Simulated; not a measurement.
# Timings for S: PBE and r²SCAN

The system is a crystal of composition S. A relaxation of cell and atoms at the r²SCAN level (4 atoms, 12×2×10 k mesh) finished in 11 min, on 1 thread of an Intel Xeon 6975P-C (Granite Rapids).

Starting cell: 4 atoms, space group Pmna, edges of 3.302, 35.728 and 4.867 Å, angles of 90°, 143.55 Å³ per atom. Relaxation of cell and atoms, run with an electronic-structure code. Settings: plane waves to 500 eV with PAW; a 12×2×10 k mesh; no spin polarisation. r²SCAN took 11 min on 1 thread of an Intel Xeon 6975P-C (Granite Rapids). Result: relaxed volume 147.04 Å³/atom, no gap.

Starting cell: 4 atoms, space group Pmna, edges of 3.263, 34.440 and 4.579 Å, angles of 90°, 128.64 Å³ per atom. Relaxation of cell and atoms, run with an electronic-structure code. Settings: plane waves to 420 eV with PAW; a 6×1×4 k mesh; no spin polarisation. PBE took 58 s on 1 thread of an Intel Xeon Platinum 8488C (Sapphire Rapids). Result: relaxed volume 148.45 Å³/atom, no gap.

The r²SCAN run was launched with `dft run input.yaml --threads 1 --pin off --max-ram 2560MiB --backend cpu --events-out ev --progress --plain --runs-dir out`.

Times are wall-clock times, each measured once on a host shared with other jobs, which makes it rough. The program was a development build of December 2026, and later builds may differ in speed. The results hold for the settings shown, and need not be converged.
